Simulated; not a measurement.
# What PBE and HSE06 cost for SrHf31O63

The system is a supercell of composition SrHf31O63. A run at the HSE06 level (95 atoms, 1×1×1 k mesh) finished in 21 s, on one NVIDIA H100 GPU and 4 threads of an AMD EPYC 7R13 (Zen 3), building on an earlier run. Every run below took under a minute.

Cell: 95 atoms, edges of 10.589, 11.438 and 10.203 Å, angles of 90°, 90° and 62.4°, 11.53 Å³ per atom. Single points with forces, computed with an electronic-structure code. Settings: a 1×1×1 k mesh; no spin polarisation. Each run used one NVIDIA H100 GPU and 4 threads of an AMD EPYC 7R13 (Zen 3).

| Method | Basis | Gap (eV) | Largest force (eV/Å) | Wall time | Notes |
| --- | --- | --- | --- | --- | --- |
| PBE | PAW (an earlier set), 420 eV | 3.76 | 0.019 | 4.5 s | started from an earlier run |
| r²SCAN | PAW (an earlier set), 500 eV | 4.19 | 0.180 | 5.5 s |  |
| HSE06 | PAW (an earlier set), 420 eV | 5.27 | 0.191 | 21 s | started from an earlier run; also populations and analysis of states |

No ratio to PBE is drawn for r²SCAN or HSE06, since the runs differ in settings. The gap is 1.51 eV wider with HSE06 than with PBE.

Each time is the wall time of a single run on a host shared with other jobs, which makes it rough. Other jobs may have used the GPU too. The times of the program are those of a development build of December 2026. Gaps lie between the cell's highest filled and lowest empty level on the k mesh. The results hold for the settings shown, and need not be converged.
